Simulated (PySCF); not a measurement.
# How long does PBE0 take for C7H15P?

C7H15P (SMILES C=P1(C(C)C)CC1C) has 23 atoms, and is taken here as neutral and with spin multiplicity 1. An NMR calculation at the PBE0/pcSseg-1 level (218 basis functions) took 32 s in PySCF, on 1 thread of an Intel Xeon 6975P-C (Granite Rapids). Every run below took under a minute.

Neighbour distances: C–P 1.67 to 1.86 Å, C–C 1.50 to 1.53 Å, C–H 1.09 to 1.10 Å. NMR calculations, run with PySCF 2.14.0 (with in-house routines). Settings: pcSseg-1 (218 functions); density fitting. Each run used 1 thread of an Intel Xeon 6975P-C (Granite Rapids).
- PBE0 (continuum solvent, chloroform; also field gradients): 32 s; mean C shielding 171.2 ppm, mean H shielding 30.32 ppm, HOMO–LUMO gap 5.94 eV
- mPW1PW91: 28 s; mean C shielding 170.0 ppm, mean H shielding 30.41 ppm, HOMO–LUMO gap 5.69 eV

No cost ratio is given, since the runs differ in settings.

Each time is the wall time of a single run on a shared host, where other jobs can slow it. Results belong to these settings; their convergence is not shown here.
